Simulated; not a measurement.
# C4H6OSSi at 3 levels of theory: results, times and hardware

C4H6OSSi (SMILES [SiH3]c1cocc1S) has 13 atoms, and is taken here as neutral and with spin multiplicity 1. A run at the CCSD(T)/def2-SVP level (136 basis functions) finished in 15 s, on 2 threads of an Intel Xeon 6975P-C (Granite Rapids).

Neighbour distances include: C–S 1.77 Å, Si–C 1.87 Å, C–O 1.35 to 1.36 Å, C–C 1.37 to 1.45 Å. Single points, computed with an electronic-structure code. Each run used 2 threads of an Intel Xeon 6975P-C (Granite Rapids).
- MP2 (def2-TZVPP, 323 functions; 15 frozen orbitals): 13 s; energy −917.52639 hartree, correlation energy −1.16448 hartree
- CCSD(T) (def2-SVP, 136 functions; 15 frozen orbitals): 15 s; energy −916.88944 hartree, correlation energy −1.02877 hartree

No ratio is drawn from the two times, since the runs differ in settings.

Another geometry was used too. Neighbour distances include: C–S 1.75 Å, Si–C 1.87 Å, C–O 1.34 to 1.35 Å, C–C 1.36 to 1.43 Å. Single point, computed with an electronic-structure code. Settings: def2-SVP (136 functions); no search from other starts. r²SCAN-D4 took 1.8 s on 2 threads of an Intel Xeon 6975P-C (Granite Rapids). Result: energy −918.34366 hartree, HOMO–LUMO gap 4.61 eV.

The CCSD(T)/def2-SVP run was launched with `dft run input.yaml --threads 2 --pin off --max-ram 5220MiB --events-out events.jsonl --progress --plain --runs-dir runs`.

Times are wall-clock times, each measured once on a shared host, where other jobs can slow it. The program was a development build of December 2026, and later builds may differ in speed. Unless noted, its times include a search for a lower state from other starts. The results hold for the settings shown, and need not be converged.
